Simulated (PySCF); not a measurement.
# C7H11DyO2 at 2 levels of theory: results, times and hardware

C7H11DyO2 has 21 atoms, and is taken here with a charge of −1 and with spin multiplicity 1. A run at the r²SCAN level (212 basis functions) finished in 29 s in PySCF, on 4 threads of an Arm Neoverse V2, building on an earlier run.

Neighbour distances include: Dy–O 2.23 Å, Dy–C 2.92 Å, C–O 1.35 Å, C–C 1.41 to 1.42 Å. Single points with forces, run with PySCF 2.14.0. Settings: Dy lcecp-0-SVP with ECP56, C def2-SVP, H def2-SVP, O def2-SVP (212 functions); density fitting; 10 f electrons in the core, outside the multiplicity; started from an earlier run. Each run used 4 threads of an Arm Neoverse V2.

| Method | Energy (hartree) | HOMO–LUMO gap (eV) | Wall time |
| --- | --- | --- | --- |
| BLYP | −454.35665 | 3.03 | 17 s |
| r²SCAN | −454.33111 | 3.79 | 29 s |

No cost ratio is given, because of a start from an earlier run.

The r²SCAN run was launched with `OMP_NUM_THREADS=4 python run.py`.

Each time is the wall time of a single run on a host shared with other jobs, which makes it rough. Results belong to these settings; their convergence is not shown here.
